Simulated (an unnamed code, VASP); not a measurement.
# PtS2: results and run times by method

The system is a crystal of composition PtS2. A run at the HSE06 level (6 atoms, 4×4×4 k mesh) needed 1.9 min in the unnamed code, on one NVIDIA H100 GPU and 2 threads of an AMD EPYC 7R13 (Zen 3).

Cell: 6 atoms, space group P4_2/mnm, edges of 5.423, 5.423 and 3.788 Å, angles of 90°, 18.57 Å³ per atom. Single points with forces and stress, run with the unnamed code. Settings: no spin polarisation.

| Method | Basis | k mesh | Gap (eV) | Pressure (GPa) | Largest force (eV/Å) | Wall time | Hardware | Notes |
| --- | --- | --- | --- | --- | --- | --- | --- | --- |
| PBE | PAW, 420 eV | 6×6×6 | none | 2.4 | 0.042 | 5.3 s | 2 threads, AMD EPYC 7R13 (Zen 3) | also bands on a path |
| r²SCAN | PAW, 500 eV | 4×4×6 | none | 0.0 | 0.002 | 5.6 s | 2 threads, Arm Neoverse V2 |  |
| HSE06 | PAW, 420 eV | 4×4×4 | none | −2.9 | 0.203 | 1.9 min | 1 × NVIDIA H100 + 2 threads, AMD EPYC 7R13 (Zen 3) | also bands on a path |
| PBE0 | PAW, 420 eV | 4×4×4 | none | −3.7 | 0.211 | 5.9 min | 1 × NVIDIA H100 + 2 threads, AMD EPYC 7R13 (Zen 3) |  |

No ratio to PBE is drawn for r²SCAN, HSE06 or PBE0, since the runs differ in hardware and settings.

The cell is the same as above. Single points with forces and stress, computed with VASP 6.6.1. Settings: no spin polarisation.

| Method | Basis | k mesh | Gap (eV) | Pressure (GPa) | Largest force (eV/Å) | Hardware | Notes |
| --- | --- | --- | --- | --- | --- | --- | --- |
| LDA | PAW (Pt, S), 520 eV | 6×6×6 | none | −5.1 | 0.023 | 1 MPI rank, Intel Xeon Platinum 8375C (Ice Lake) |  |
| r²SCAN | PAW (Pt, S), 520 eV | 6×6×6 | none | −0.1 | 0.066 | 1 MPI rank, Intel Xeon Platinum 8375C (Ice Lake) |  |
| HSE06 | PAW (Pt, S), 400 eV | 4×4×4 | none | −3.2 | 0.216 | 1 MPI rank, Intel Xeon | also fields on a grid |

r²SCAN and HSE06 include a first step with PBE.

Starting cell: 6 atoms, space group P4_2/mnm, edges of 5.458, 5.458 and 3.816 Å, angles of 90°, 18.95 Å³ per atom. Relaxations of cell and atoms, computed with the unnamed code. Settings: a 4×4×6 k mesh; no spin polarisation. Hardware for each run: 2 threads of an AMD EPYC 7R13 (Zen 3).

| Method | Basis | Relaxed volume (Å³/atom) | Gap (eV) | Wall time |
| --- | --- | --- | --- | --- |
| LDA | PAW, 420 eV | 17.85 | none | 8.4 s |
| r²SCAN | PAW, 500 eV | 18.57 | none | 16 s |

No ratio is drawn from the two times, since the runs differ in settings.

The r²SCAN (unnamed code, relaxation) run was launched with `dft run input.yaml --threads 2 --pin off --max-ram 20275MiB --backend cpu --events-out ev --progress --plain --runs-dir out`.

Each time is the wall time of a single run on a shared host, where other jobs can slow it. Other jobs may have used the GPU too. The unnamed code was a development build of December 2026, and later builds may differ in speed. The results hold for the settings shown, and need not be converged.
